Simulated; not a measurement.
Timings for Al4Sb3: PBE, PBE0 and more

Al4Sb3 has 7 atoms, and is taken here with a charge of +1 and with spin multiplicity 3, which need not be its ground state. A run at the PBE0-D4/def2-TZVP level (298 basis functions) needed 70 s, on 4 threads of an Arm Neoverse V1. Every run below took under five minutes.

Neighbour distances: Al–Sb 2.57 Å, Al–Al 2.78 Å. No bond of normal length joins Al3Sb3 and Al, which come within 3.22 Å. Single points, run with an electronic-structure code. Settings: def2-TZVP (298 functions); unrestricted; no search from other starts; core potential. Each one ran with 4 threads of an Arm Neoverse V1.

Method     Energy (hartree)  Wall time  Notes
PBE-D4     −1689.90724       15 s       started from an earlier run
r²SCAN-D4  −1690.59895       37 s       started from an earlier run
PBE0-D4    −1690.00714       70 s

No ratio to PBE-D4 is drawn for r²SCAN-D4 or PBE0-D4, because of different settings or a start from an earlier run.

The PBE0-D4 run was launched with:
    dft run in.yaml --threads 4 --pin off --events-out ev --progress --plain --max-ram 6963MiB

Times are wall-clock times, each measured once on a shared host, where other jobs can slow it. The times of the program are those of a development build of December 2026. The results hold for the settings shown, and need not be converged.
